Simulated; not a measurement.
# How long does FIC-NEVPT4(SD) take for GaH4?

GaH4 has 5 atoms, and is taken here with a charge of +1 and with spin multiplicity 3, which need not be its ground state. A run at the FIC-NEVPT4(SD)(4,6)/cc-pVDZ level (47 basis functions) took 2.6 s, on 1 thread of an Arm Neoverse V2. Every run below took under a minute.

Neighbour distances: Ga–H 1.53 Å, H–H 0.77 Å. No bond of normal length joins GaH2 and H2, which come within 2.20 Å. Single points, run with an electronic-structure code. Settings: cc-pVDZ (47 functions). Each run used 1 thread of an Arm Neoverse V2.

| Method | Energy (hartree) | Correlation energy (hartree) | Wall time | Notes |
| --- | --- | --- | --- | --- |
| PBE | −1926.35434 | – | 6.5 s | unrestricted |
| B97M-V | −1926.26973 | – | 39 s | unrestricted |
| r²SCAN | −1926.63900 | – | 9.5 s | unrestricted; also forces |
| HF | −1924.99129 | – | 1.6 s | unrestricted |
| B3LYP | −1926.70898 | – | 3.7 s | unrestricted |
| HSE06 | −1926.39273 | – | 3.3 s | unrestricted |
| ωB97M-V | −1926.51792 | – | 7.5 s | unrestricted; also forces |
| B2PLYP | −1926.22185 | – | 2.1 s | 14 frozen orbitals; unrestricted |
| MP2 | −1925.05791 | −0.06902 | 2.8 s | 14 frozen orbitals; restricted open-shell; also forces |
| RPA@PBE | −1925.16753 | −0.19726 | 10 s | 14 frozen orbitals; unrestricted |
| FIC-NEVPT4(SD)(4,6) | −1925.09297 | – | 2.6 s | frozen core; restricted open-shell; no search from other starts |

No ratio to PBE is drawn for the higher levels, because of different settings or searches for a lower state.

The FIC-NEVPT4(SD)(4,6) run was launched with `dft run in.yaml --threads 1 --pin off --events-out ev --progress --plain --max-ram 2393MiB`.

Times are wall-clock times, each measured once on a host shared with other jobs, which makes it rough. The times of the program are those of a development build of December 2026. Unless noted, its times include a search for a lower state from other starts. The results hold for the settings shown, and need not be converged.
